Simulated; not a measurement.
# Timings for Mg3Zn5Te8: PBEsol and HSE06

The system is a periodic cell of composition Mg3Zn5Te8. A run at the HSE06 level (64 atoms, 1×1×1 k mesh) took 61 s, on one NVIDIA GB300 GPU and 8 threads of an Arm Neoverse V2. Every run below took under five minutes.

Cell: 64 atoms, space group P1, edges of 12.411 Å, angles of 90°, 29.87 Å³ per atom. Single point with forces, populations and analysis of states, run with an electronic-structure code. Settings: plane waves to 420 eV with PAW; a 1×1×1 k mesh; no spin polarisation. HSE06 took 61 s on one NVIDIA GB300 GPU and 8 threads of an Arm Neoverse V2. Result: gap 2.51 eV, largest force 0.180 eV/Å.

Starting cell: 64 atoms, space group P1, edges of 12.415 Å, angles of 90°, 29.90 Å³ per atom. Relaxation of the atoms and part of the cell, run with an electronic-structure code. Further output: populations. Settings: plane waves to 420 eV with PAW; a 1×1×1 shifted k mesh; no spin polarisation; symmetry off. PBEsol took 12 s on one NVIDIA GB300 GPU and 8 threads of an Arm Neoverse V2. Result: relaxed volume 29.87 Å³/atom, gap 2.31 eV.

The HSE06 run was launched with `dft run in.yaml --threads 8 --pin off --max-ram 118750MiB --runs-dir r --events-out ev --progress --plain --backend cuda --devices 0,`.

Times are wall-clock times, each measured once on a host shared with other jobs, which makes it rough. Other jobs may have used the GPU too. The times of the program are those of a development build of December 2026. Gaps are read on the k mesh, which can miss the band edges. Results belong to these settings; their convergence is not shown here.
